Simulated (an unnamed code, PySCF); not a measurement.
Timings for C2H8BN: PBE, CCSD(T) and more

C2H8BN has 12 atoms, and is taken here as neutral and with spin multiplicity 1. A run at the CCSD(T)/def2-TZVPP level (236 basis functions) needed 28 s in the unnamed code, on 4 threads of an Intel Xeon 6975P-C (Granite Rapids).

Neighbour distances include: C–N 1.44 Å, B–N 1.39 Å, B–C 1.57 Å, N–H 1.01 Å. The geometry need not be a minimum. Single points, run with the unnamed code. Hardware for each run: 4 threads of an Intel Xeon 6975P-C (Granite Rapids).

Method     Basis                       Energy (hartree)  Correlation energy (hartree)  HOMO–LUMO gap (eV)  Wall time  Notes
LDA        def2-TZVPP (236 functions)  −159.21469        –                             –                   0.80 s
PBE-D4     def2-TZVPP (236 functions)  −160.50718        –                             –                   1.1 s
B97M-V     def2-TZVPP (236 functions)  −160.73541        –                             –                   2.6 s
r²SCAN-D4  def2-TZVPP (236 functions)  −160.63087        –                             –                   1.4 s
HF         STO-3G (28 functions)       −157.63573        –                             –                   0.10 s
B3LYP-D4   def2-TZVPP (236 functions)  −160.75934        –                             –                   1.1 s
PBE0-D4    def2-TZVPP (236 functions)  −160.53506        –                             8.37                1.2 s
ωB97M-V    def2-TZVPP (236 functions)  −160.64092        –                             –                   2.7 s
B2PLYP     def2-TZVPP (236 functions)  −160.58215        –                             –                   2.3 s      4 frozen orbitals
MP2        def2-QZVPP (468 functions)  −160.35675        −0.71655                      –                   12 s       4 frozen orbitals
RPA@PBE    def2-TZVPP (236 functions)  −160.73923        −1.14485                      –                   2.8 s      4 frozen orbitals
CCSD(T)    def2-TZVPP (236 functions)  −160.37653        −0.74427                      –                   28 s       4 frozen orbitals

At the same numerical settings on the same kind of machine, B2PLYP/def2-TZVPP took about 2.1 times as long as PBE-D4/def2-TZVPP, RPA@PBE/def2-TZVPP about 2.6 times and CCSD(T)/def2-TZVPP about 25 times. No ratio to PBE-D4/def2-TZVPP is drawn for MP2/def2-QZVPP, since the runs differ in settings.

Neighbour distances include: C–N 1.44 Å, B–N 1.39 Å, B–C 1.57 Å, N–H 1.01 Å. Single points, computed with PySCF 2.14.0. Each run used 1 thread of an Intel Xeon at 2.7 GHz.

Method  Basis                   Energy (hartree)  Correlation energy (hartree)  HOMO–LUMO gap (eV)  Dipole (D)  Notes
PBE     6-31G* (72 functions)   −160.42741        –                             6.34                1.76        also forces
B3LYP   6-31G* (72 functions)   −160.67400        –                             8.26                1.68        also forces
CCSD    pcseg-1 (96 functions)  −160.12634        −0.59718                      –                   –           4 frozen orbitals

The CCSD(T)/def2-TZVPP run was launched with:
    dft run in.yaml --threads 4 --pin off --events-out ev --progress --plain --max-ram 9574MiB

Times are wall-clock times, each measured once on a shared host, where other jobs can slow it. The unnamed code was a development build of December 2026, and later builds may differ in speed. Unless noted, its times include a search for a lower state from other starts. Results belong to these settings; their convergence is not shown here.
